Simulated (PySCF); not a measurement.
C3H12F2O4Si5 at 2 levels of theory: results, times and hardware

C3H12F2O4Si5 (SMILES C=C[SiH]1O[SiH](F)O[Si](C)(F)O[SiH]([SiH3])O1) has 26 atoms, and is taken here as neutral and with spin multiplicity 1. A run at the B3LYP/def2-SVP level (276 basis functions) finished in 35 s in PySCF, on 1 thread of an Intel Xeon 6975P-C (Granite Rapids). Every run below took under five minutes.

Neighbour distances include: Si–Si 2.29 Å, Si–F 1.60 to 1.61 Å, Si–O 1.60 to 1.64 Å, Si–C 1.88 Å. Single point, computed with PySCF 2.14.0 (with in-house routines). Settings: def2-SVP (276 functions); density fitting. B3LYP took 35 s on 1 thread of an Intel Xeon 6975P-C (Granite Rapids). Result: energy −2069.23574 hartree, HOMO–LUMO gap 7.26 eV, dipole 2.29 D.

The geometry is the same as above. NMR calculation with field gradients, run with PySCF 2.14.0 (with in-house routines). Settings: 6-31G* (240 functions); density fitting. KT3 took 95 s on 1 thread of an Intel Xeon 6975P-C (Granite Rapids). Result: mean C shielding 115.2 ppm, mean H shielding 28.75 ppm, HOMO–LUMO gap 5.61 eV.

Times are wall-clock times, each measured once on a shared host, where other jobs can slow it. The results hold for the settings shown, and need not be converged.
